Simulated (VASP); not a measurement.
# Mg5Cd3O8 at 2 levels of theory: results, times and hardware

The system is a periodic cell of composition Mg5Cd3O8. A run at the HSE06 level (64 atoms, 1×1×1 k mesh) took 9.5 min in VASP, on one NVIDIA H100 GPU and 1 MPI rank on an AMD EPYC 7R13 (Zen 3).

Cell: 64 atoms, space group P1, edges of 8.844 Å, angles of 90°, 10.81 Å³ per atom. Single points with forces and stress, run with VASP 6.6.1. Settings: plane waves to 520 eV with PAW (Cd, Mg, O); no spin polarisation.

| Method | k mesh | Gap (eV) | Pressure (GPa) | Largest force (eV/Å) | Wall time | Hardware | Notes |
| --- | --- | --- | --- | --- | --- | --- | --- |
| PBEsol | 1×1×1 shifted | 2.58 | 0.6 | 0.129 | 18 min | 1 MPI rank, Intel Xeon Platinum 8375C (Ice Lake) | symmetry off; also fields on a grid |
| HSE06 | 1×1×1 | 3.05 | 0.1 | 0.164 | 9.5 min | 1 × NVIDIA H100 + 1 MPI rank, AMD EPYC 7R13 (Zen 3) | PRECFOCK = Fast |

No cost ratio is given, since the runs differ in hardware and settings. The time of HSE06 includes a first step with PBE, which took 93 s.

Each step of the HSE06 run was launched with `mpirun -np 1 vasp_gam > vasp.out`.

Times are wall-clock times, each measured once on a host shared with other jobs, which makes it rough. Other jobs may have used the GPU too. Gaps are read on the k mesh, which can miss the band edges. The 1×1×1 mesh is coarse, and a denser one would cost more. Results belong to these settings; their convergence is not shown here.
